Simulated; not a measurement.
# Timings for B8Cl2: PBE, CCSD(T) and more

B8Cl2 has 10 atoms, and is taken here as neutral and with spin multiplicity 1. A run at the CCSD(T)/def2-SVP level (148 basis functions) took 31 s, on 4 threads of an Arm Neoverse V1, building on an earlier run. Every run below took under a minute.

Neighbour distances: B–Cl 1.75 Å, B–B 1.59 to 1.78 Å. Single points, run with an electronic-structure code. Settings: no search from other starts. Each run used 4 threads of an Arm Neoverse V1.

| Method | Basis | Energy (hartree) | Correlation energy (hartree) | HOMO–LUMO gap (eV) | Dipole (D) | Wall time | Notes |
| --- | --- | --- | --- | --- | --- | --- | --- |
| PBE-D4 | def2-TZVP (322 functions) | −1118.50223 | – | 1.81 | 1.77 | 6.5 s | started from an earlier run; also forces |
| r²SCAN-D4 | def2-TZVP (322 functions) | −1118.98550 | – | 2.12 | – | 11 s | started from an earlier run |
| HF | STO-3G (58 functions) | −1103.88990 | – | 10.41 | – | 0.30 s |  |
| PBE0-D4 | def2-TZVP (322 functions) | −1118.60229 | – | 3.62 | – | 15 s | started from an earlier run |
| ωB97M-V | def2-TZVP (322 functions) | −1119.04081 | – | 7.55 | – | 27 s | started from an earlier run |
| ωB97X-V | def2-TZVP (322 functions) | −1118.96964 | – | 7.81 | – | 21 s | started from an earlier run |
| MP2 | def2-TZVP (322 functions) | −1117.50189 | −1.14568 | – | – | 12 s | 18 frozen orbitals; started from an earlier run |
| CCSD(T) | def2-SVP (148 functions) | −1116.86460 | −1.02449 | – | – | 31 s | 18 frozen orbitals; started from an earlier run |

No ratio to PBE-D4/def2-TZVP is drawn for the higher levels, since the runs differ in settings.

The CCSD(T)/def2-SVP run was launched with `dft run in.yaml --threads 4 --pin off --events-out ev --progress --plain --max-ram 4787MiB`.

Times are wall-clock times, each measured once on a host shared with other jobs, which makes it rough. The times of the program are those of a development build of December 2026. Results belong to these settings; their convergence is not shown here.
